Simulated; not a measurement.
# Al2NH4O at 4 levels of theory: results, times and hardware

Al2NH4O has 8 atoms, and is taken here with a charge of −1 and with spin multiplicity 1. A run at the CCSD(T)/def2-SVPD level (123 basis functions) took 4.2 s, on 2 threads of an Intel Xeon 6975P-C (Granite Rapids). Every run below took under ten seconds.

Neighbour distances include: Al–Al 2.55 Å, Al–O 1.73 to 1.85 Å, Al–N 1.78 to 1.93 Å, Al–H 1.60 to 1.63 Å. Single points, computed with an electronic-structure code. Hardware for each run: 2 threads of an Intel Xeon 6975P-C (Granite Rapids).

| Method | Basis | Energy (hartree) | Correlation energy (hartree) | HOMO–LUMO gap (eV) | Wall time | Notes |
| --- | --- | --- | --- | --- | --- | --- |
| PBE0 | def2-TZVPD (199 functions) | −617.11638 | – | 5.28 | 3.0 s | also forces |
| MP2 | def2-TZVPPD (241 functions) | −616.35094 | −0.64101 | – | 3.3 s | 12 frozen orbitals |
| CCSD(T) | def2-SVPD (123 functions) | −615.97347 | −0.58364 | – | 4.2 s | 12 frozen orbitals |

No ratio to PBE0/def2-TZVPD is drawn for MP2/def2-TZVPPD or CCSD(T)/def2-SVPD, since the runs differ in settings.

Another geometry was used too. Neighbour distances include: Al–Al 2.52 Å, Al–O 1.68 to 1.81 Å, Al–N 1.80 to 1.96 Å, Al–H 1.54 to 1.58 Å. Single point, computed with an electronic-structure code. Settings: def2-SVPD (123 functions); no search from other starts. r²SCAN-D4 took 1.1 s on 2 threads of an Intel Xeon 6975P-C (Granite Rapids). Result: energy −617.05805 hartree, HOMO–LUMO gap 4.45 eV.

The CCSD(T)/def2-SVPD run was launched with `dft run input.yaml --threads 2 --pin off --max-ram 4350MiB --events-out events.jsonl --progress --plain --runs-dir runs`.

Each time is the wall time of a single run on a host shared with other jobs, which makes it rough. The program was a development build of December 2026, and later builds may differ in speed. Unless noted, its times include a search for a lower state from other starts. The results hold for the settings shown, and need not be converged.
